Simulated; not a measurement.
# The cost of calculations on Ca32SbF63

The system is a supercell of composition Ca32SbF63 with a charge of −1 per cell. A run at the HSE06 level (96 atoms, 1×1×1 shifted k mesh) took 64 s, on one NVIDIA GB200 GPU and 8 threads of an Arm Neoverse V2. Every run below took under five minutes.

Cell: 96 atoms, edges of 10.843 Å, angles of 90°, 13.28 Å³ per atom. Single point with forces, populations and analysis of states, run with an electronic-structure code. Settings: plane waves to 420 eV with PAW; a 1×1×1 shifted k mesh; spin-polarised; symmetry off. HSE06 took 64 s on one NVIDIA GB200 GPU and 8 threads of an Arm Neoverse V2. Result: gap 1.72 eV, largest force 0.129 eV/Å, net moment 1.00 μB.

Starting cell: 96 atoms, edges of 10.843 Å, angles of 90°, 13.28 Å³ per atom. Its atoms' positions may differ from those above. Relaxation of the atoms, computed with an electronic-structure code. Further output: populations. Settings: plane waves to 420 eV with PAW; a 1×1×1 shifted k mesh; spin-polarised; symmetry off. PBEsol took 23 s on one NVIDIA GB200 GPU and 8 threads of an Arm Neoverse V2. Result: gap 0.63 eV, net moment 1.00 μB.

The HSE06 run was launched with `dft run in.yaml --threads 8 --pin off --max-ram 118750MiB --runs-dir r --events-out ev --progress --plain --backend cuda --devices 0, --max-vram 170GiB`.

Times are wall-clock times, each measured once on a host shared with other jobs, which makes it rough. Other jobs may have used the GPU too. The times of the program are those of a development build of December 2026. With spin, its times can include a search for a lower state. Gaps lie between the cell's highest filled and lowest empty level on the k mesh. The results hold for the settings shown, and need not be converged.
